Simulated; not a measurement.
What PBE and CCSD(T) cost for GeH2SeO

GeH2SeO has 5 atoms, and is taken here as neutral and with spin multiplicity 1. A run at the CCSD(T)/def2-TZVPP level (155 basis functions) needed 64 s, on 2 threads of an Arm Neoverse V1. Every run below took under five minutes.

Neighbour distances include: Ge–Se 2.53 Å, Se–O 1.78 Å, Ge–O 1.92 Å, Se–H 1.48 Å. Single points, computed with an electronic-structure code. Settings: def2-TZVPP (155 functions). Each one ran with 2 threads of an Arm Neoverse V1.

Method     Energy (hartree)  Correlation energy (hartree)  HOMO–LUMO gap (eV)  Wall time  Notes
PBE-D4     −4554.24271       –                             –                   2.2 s
r²SCAN-D4  −4554.92775       –                             –                   4.9 s
B3LYP-D4   −4555.07486       –                             –                   3.3 s
PBE0-D4    −4554.35959       –                             4.92                3.1 s
ωB97M-V    −4554.71027       –                             –                   12 s
CCSD(T)    −4552.01999       −0.79717                      –                   64 s       19 frozen orbitals

With matching settings and hardware, r²SCAN-D4 took about 2.2 times as long as PBE-D4, ωB97M-V about 5.2 times and CCSD(T) about 29 times.

The CCSD(T) run was launched with:
    dft run in.yaml --threads 2 --pin off --events-out ev --progress --plain --max-ram 4352MiB

Each time is the wall time of a single run on a shared host, where other jobs can slow it. The times of the program are those of a development build of December 2026. Unless noted, its times include a search for a lower state from other starts. Results belong to these settings; their convergence is not shown here.
